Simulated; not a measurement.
# The cost of calculations on Ta24CoO60

The system is a supercell of composition Ta24CoO60 with a charge of +2 per cell. A run at the r²SCAN level (85 atoms, 1×1×1 k mesh) needed 4.7 min, on 8 threads of an Intel Xeon Platinum 8259CL (Cascade Lake). Every run below took under ten minutes.

Starting cell: 85 atoms, edges of 13.272, 13.272 and 10.709 Å, angles of 90°, 90° and 50.9°, 17.22 Å³ per atom. Relaxation of the atoms, computed with an electronic-structure code. Settings: plane waves to 420 eV with PAW (an earlier set); a 1×1×1 k mesh; spin-polarised; total moment held. PBEsol took 5.4 min on 8 threads of an Arm Neoverse V2. Result: gap 0.80 eV, net moment 1.00 μB.

Cell: 85 atoms, edges of 13.272, 13.272 and 10.709 Å, angles of 90°, 90° and 50.9°, 17.22 Å³ per atom. Its atoms' positions may differ from those above. Single point with forces, computed with an electronic-structure code. Settings: plane waves to 500 eV with PAW (an earlier set); a 1×1×1 k mesh; spin-polarised; total moment held. r²SCAN took 4.7 min on 8 threads of an Intel Xeon Platinum 8259CL (Cascade Lake). Result: gap 1.70 eV, net moment 1.00 μB.

The r²SCAN run was launched with `dft run input.yaml --threads 8 --pin off --max-ram 19783MiB --backend cpu --events-out ev --progress --plain --runs-dir out`.

Each time is the wall time of a single run on a host shared with other jobs, which makes it rough. The times of the program are those of a development build of December 2026. With spin, its times can include a search for a lower state. Gaps lie between the cell's highest filled and lowest empty level on the k mesh. Some runs may not have reached the lowest state. Results belong to these settings; their convergence is not shown here.
